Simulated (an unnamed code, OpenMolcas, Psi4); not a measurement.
# How long does full CI take for MgH2?

MgH2 has 3 atoms, and is taken here as neutral and with spin multiplicity 3, which need not be its ground state. A run at the full CI/cc-pVQZ level (119 basis functions) finished in 2.3 min in the unnamed code, on one NVIDIA H100 GPU and 2 threads of an AMD EPYC 7R13 (Zen 3).

Neighbour distances: Mg–H 2.00 Å. The geometry need not be a minimum. Single points, computed with the unnamed code.

| Method | Basis | Energy (hartree) | Correlation energy (hartree) | Wall time | Hardware | Notes |
| --- | --- | --- | --- | --- | --- | --- |
| PBE | cc-pVQZ (119 functions) | −201.03605 | – | 6.5 s | 1 × NVIDIA H100 + 2 threads, AMD EPYC 7R13 (Zen 3) | unrestricted |
| r²SCAN | cc-pVQZ (119 functions) | −201.14132 | – | 13 s | 1 × NVIDIA H100 + 2 threads, AMD EPYC 7R13 (Zen 3) | unrestricted |
| HF | cc-pVQZ (119 functions) | −200.67966 | – | 2.0 s | 1 thread, AMD EPYC 7R13 (Zen 3) | unrestricted |
| B3LYP | cc-pVQZ (119 functions) | −201.18887 | – | 10 s | 1 × NVIDIA H100 + 2 threads, AMD EPYC 7R13 (Zen 3) | unrestricted |
| PBE0 | cc-pVQZ (119 functions) | −201.05724 | – | 7.5 s | 1 × NVIDIA H100 + 2 threads, AMD EPYC 7R13 (Zen 3) | unrestricted |
| ωB97M-V | cc-pVQZ (119 functions) | −201.13011 | – | 12 s | 1 × NVIDIA H100 + 2 threads, AMD EPYC 7R13 (Zen 3) | unrestricted |
| B2PLYP | cc-pVQZ (119 functions) | −201.04356 | – | 8.0 s | 1 × NVIDIA H100 + 2 threads, AMD EPYC 7R13 (Zen 3) | 5 frozen orbitals; unrestricted |
| RPA@PBE | cc-pVQZ (119 functions) | −200.80264 | −0.13181 | 16 s | 1 × NVIDIA H100 + 2 threads, AMD EPYC 7R13 (Zen 3) | 5 frozen orbitals; unrestricted |
| SC-NEVPT2(4,5) | def2-SVP (28 functions) | −200.63345 | – | 0.27 s | 1 thread, AMD EPYC 9B14 | frozen core; restricted open-shell; density fitting |
| CCSD(T) | cc-pVQZ (119 functions) | −200.73481 | −0.05514 | 26 s | 1 × NVIDIA H100 + 2 threads, AMD EPYC 7R13 (Zen 3) | 5 frozen orbitals; unrestricted |
| CCSDT(Q) | cc-pVQZ (119 functions) | −200.73504 | −0.05537 | 15 s | 1 × NVIDIA H100 + 2 threads, AMD EPYC 7R13 (Zen 3) | 5 frozen orbitals; unrestricted |
| CCSDTQ | STO-3G (11 functions) | −197.95286 | −0.02593 | 23 s | 1 thread, Intel Xeon Platinum 8581C (Emerald Rapids) | 5 frozen orbitals; unrestricted; density fitting; also forces |
| full CI | cc-pVQZ (119 functions) | −200.73499 | – | 2.3 min | 1 × NVIDIA H100 + 2 threads, AMD EPYC 7R13 (Zen 3) | 5 frozen orbitals; restricted open-shell |

No ratio to PBE/cc-pVQZ is drawn for the higher levels, because of different hardware or settings or searches for a lower state. CCSDT(Q)/cc-pVQZ lies 0.23 millihartree below CCSD(T)/cc-pVQZ. A busy host probably lengthened several of these runs.

Another geometry was used too. Neighbour distances: Mg–H 1.63 Å. Single points, computed with Psi4 1.11. Settings: cc-pVTZ (62 functions); unrestricted. Each run used 1 thread of an Intel Xeon 6975P-C (Granite Rapids).

| Method | Energy (hartree) | Correlation energy (hartree) | Dipole (D) | Notes |
| --- | --- | --- | --- | --- |
| M06-2X | −201.01999 | – | 0.06 | also forces |
| B2PLYP | −200.93701 | – | – | 1 frozen orbital; density fitting for correlation |
| MP3 | −200.62443 | −0.08023 | – | 1 frozen orbital |

No ratio to M06-2X is drawn for B2PLYP or MP3, since the runs differ in settings.

The geometry is the same as just above. Single points, run with the unnamed code. Settings: STO-3G (11 functions); unrestricted. Each run used 1 thread of an AMD EPYC 9R45 (Zen 5).

| Method | Energy (hartree) | Correlation energy (hartree) | Wall time | Notes |
| --- | --- | --- | --- | --- |
| SVWN5 | −197.39812 | – | 0.22 s |  |
| MP2 | −197.93503 | −0.03646 | 0.06 s | 1 frozen orbital |

No ratio is drawn from the two times, since the runs differ in settings.

Neighbour distances: Mg–H 1.63 Å. Single points, computed with OpenMolcas 26.06. Settings: STO-3G (11 functions). Each run used 1 thread of an Arm Neoverse V2.

| Method | Energy (hartree) | Dipole (D) | Notes |
| --- | --- | --- | --- |
| PBE | −198.26191 | 0.00 | unrestricted |
| r²SCAN | −198.36401 | 0.00 | unrestricted |
| HF | −197.89648 | 0.01 | unrestricted |
| PBE0 | −198.28555 | 0.00 | unrestricted |
| CCSD(T) | −197.95547 | – | 1 frozen orbital; restricted open-shell |

The full CI/cc-pVQZ run was launched with `dft run in.yaml --threads 2 --pin off --events-out ev --progress --plain --max-ram 24576MiB --backend cuda --devices 0, --max-vram 18GiB`.

Times are wall-clock times, each measured once on a shared host, where other jobs can slow it. Other jobs may have used the GPU too. The times of the unnamed code are those of a development build of December 2026. Unless noted, its times include a search for a lower state from other starts. Results belong to these settings; their convergence is not shown here.
